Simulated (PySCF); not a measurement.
C5H7NO2: results and run times by method

C5H7NO2 (SMILES CC(=O)C=CNC=O) has 15 atoms, and is taken here as neutral and with spin multiplicity 1. An NMR calculation at the B97-2/pcSseg-1 level (171 basis functions) needed 24 s in PySCF, on 1 thread of an Intel Xeon 6975P-C (Granite Rapids). Every run below took under a minute.

Neighbour distances include: C–O 1.20 to 1.22 Å, C–N 1.36 Å, C–C 1.35 to 1.51 Å, N–H 1.02 Å. NMR calculations, run with PySCF 2.14.0 (with in-house routines). Settings: pcSseg-1 (171 functions); density fitting; continuum solvent, water. Each run used 1 thread of an Intel Xeon 6975P-C (Granite Rapids).

Method  Mean C shielding (ppm)  Mean H shielding (ppm)  HOMO–LUMO gap (eV)  Wall time  Notes
KT2     62.9                    25.67                   3.47                17 s
B97-2   56.4                    25.76                   5.09                24 s       also field gradients

No ratio is drawn from the two times, since the runs differ in settings.

Each time is the wall time of a single run on a host shared with other jobs, which makes it rough. Results belong to these settings; their convergence is not shown here.
